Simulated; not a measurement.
# Timings for TeO4: PBE and r²SCAN

The system is a crystal of composition TeO4. A run at the r²SCAN level (10 atoms, 6×4×6 k mesh) finished in 58 s, on 1 thread of an AMD EPYC 7R43 (Zen 3). Every run below took under ten minutes.

Cell: 10 atoms, space group P2/c, edges of 5.619, 7.267 and 5.307 Å, angles of 90°, 106.4° and 90°, 20.79 Å³ per atom. Single points with forces and stress, computed with an electronic-structure code. Settings: a 6×4×6 k mesh; no spin polarisation. Each run used 1 thread of an AMD EPYC 7R43 (Zen 3).
- PBE (plane waves to 420 eV with PAW; also bands on a path, DOS, Bader charges and populations): 5.0 min; gap 1.08 eV, pressure 0.0 GPa, largest force 0.008 eV/Å
- r²SCAN (plane waves to 500 eV with PAW): 58 s; gap 1.58 eV, pressure −3.9 GPa, largest force 0.710 eV/Å

No cost ratio is given, since the runs differ in settings.

The r²SCAN run was launched with `dft run input.yaml --threads 1 --pin off --max-ram 2560MiB --backend cpu --events-out ev --progress --plain --runs-dir out`.

Each time is the wall time of a single run on a host shared with other jobs, which makes it rough. The program was a development build of December 2026, and later builds may differ in speed. Gaps are read on the k mesh, which can miss the band edges. The results hold for the settings shown, and need not be converged.
